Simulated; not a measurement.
# The cost of calculations on C8H5N

C8H5N (SMILES C#Cc1ccn(C#C)c1) has 14 atoms, and is taken here as neutral and with spin multiplicity 1. A run at the r²SCAN-D4/def2-SVP level (151 basis functions) finished in 2.0 s, on 4 threads of an Arm Neoverse V1.

Neighbour distances: C–N 1.34 to 1.37 Å, C–C 1.20 to 1.42 Å, C–H 1.05 to 1.07 Å. Single points, computed with an electronic-structure code. Hardware for each run: 4 threads of an Arm Neoverse V1.
- r²SCAN-D4 (def2-SVP, 151 functions; no search from other starts): 2.0 s; energy −361.96539 hartree
- HF (STO-3G, 50 functions): 0.22 s; energy −355.66933 hartree

No ratio is drawn from the two times, since the runs differ in settings.

The r²SCAN-D4/def2-SVP run was launched with `dft run input.yaml --threads 4 --pin off --max-ram 7830MiB --events-out events.jsonl --progress --plain --runs-dir runs`.

Times are wall-clock times, each measured once on a host shared with other jobs, which makes it rough. The program was a development build of December 2026, and later builds may differ in speed. Unless noted, its times include a search for a lower state from other starts. Results belong to these settings; their convergence is not shown here.
